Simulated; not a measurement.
# What PBE and r²SCAN cost for Ca3La2Ge2S2

The system is a crystal of composition Ca3La2Ge2S2. A run at the r²SCAN level (9 atoms, 12×12×4 k mesh) finished in 86 s, on 1 thread of an Intel Xeon Gold 6455B (Sapphire Rapids). Every run below took under five minutes.

Cell: 9 atoms, space group P-3m1, edges of 4.784, 4.784 and 14.628 Å, angles of 90°, 90° and 120°, 32.22 Å³ per atom. Single points with forces and stress, run with an electronic-structure code. Settings: a 12×12×4 k mesh; no spin polarisation. Each run used 1 thread of an Intel Xeon Gold 6455B (Sapphire Rapids).
- PBE (plane waves to 420 eV with PAW; also bands on a path, DOS, Bader charges, populations and fields on a grid): 3.6 min; gap 0.38 eV, pressure 0.0 GPa, largest force 0.004 eV/Å
- r²SCAN (plane waves to 500 eV with PAW): 86 s; gap 0.56 eV, pressure −0.4 GPa, largest force 0.131 eV/Å

No cost ratio is given, since the runs differ in settings.

The r²SCAN run was launched with `dft run input.yaml --threads 1 --pin off --max-ram 2560MiB --backend cpu --events-out ev --progress --plain --runs-dir out`.

Each time is the wall time of a single run on a shared host, where other jobs can slow it. The times of the program are those of a development build of December 2026. Gaps are read on the k mesh, which can miss the band edges. Results belong to these settings; their convergence is not shown here.
